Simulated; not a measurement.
# Timings for Cs2Pb2I3Br3: PBE, HSE06 and more

The system is a crystal of composition Cs2Pb2I3Br3. A run at the HSE06 level (10 atoms, 4×2×2 k mesh) needed 8.2 min, on 4 threads of an Intel Xeon at 2.7 GHz. Every run below took under ten minutes.

Starting cell: 10 atoms, space group Pmm2, edges of 6.112, 8.644 and 8.644 Å, angles of 90°, 45.66 Å³ per atom. Relaxations of cell and atoms, computed with an electronic-structure code. Settings: a 6×4×4 k mesh; no spin polarisation. Hardware for each run: 4 threads of an AMD EPYC 9R45 (Zen 5).

| Method | Basis | Relaxed volume (Å³/atom) | Gap (eV) | Wall time | Notes |
| --- | --- | --- | --- | --- | --- |
| PBE | PAW, 420 eV | 48.01 | 1.64 | 3.2 min | also fields on a grid |
| PBEsol | PAW, 420 eV | 44.84 | 1.39 | 3.9 min |  |
| r²SCAN | PAW, 500 eV | 46.55 | 1.86 | 5.1 min | also fields on a grid |

No ratio to PBE is drawn for r²SCAN, since the runs differ in settings.

Another cell: 10 atoms, space group Pmm2, edges of 6.063, 8.671 and 8.528 Å, angles of 90°, 44.84 Å³ per atom. Single points with forces, stress and bands on a path, run with an electronic-structure code. Settings: plane waves to 420 eV with PAW; no spin polarisation.

| Method | k mesh | Gap (eV) | Pressure (GPa) | Largest force (eV/Å) | Wall time | Hardware | Notes |
| --- | --- | --- | --- | --- | --- | --- | --- |
| PBEsol | 6×4×4 | 1.39 | 0.0 | 0.001 | 33 s | 4 threads, AMD EPYC 9R45 (Zen 5) |  |
| HSE06 | 4×2×2 | 2.00 | 1.1 | 0.079 | 8.2 min | 4 threads, Intel Xeon at 2.7 GHz | also fields on a grid |

No cost ratio is given, since the runs differ in hardware and settings.

The HSE06 run was launched with `dft run input.yaml --threads 4 --pin off --max-ram 10240MiB --backend cpu --events-out ev --progress --plain --runs-dir out`.

Each time is the wall time of a single run on a host shared with other jobs, which makes it rough. The program was a development build of December 2026, and later builds may differ in speed. Gaps are read on the k mesh, which can miss the band edges. Results belong to these settings; their convergence is not shown here.
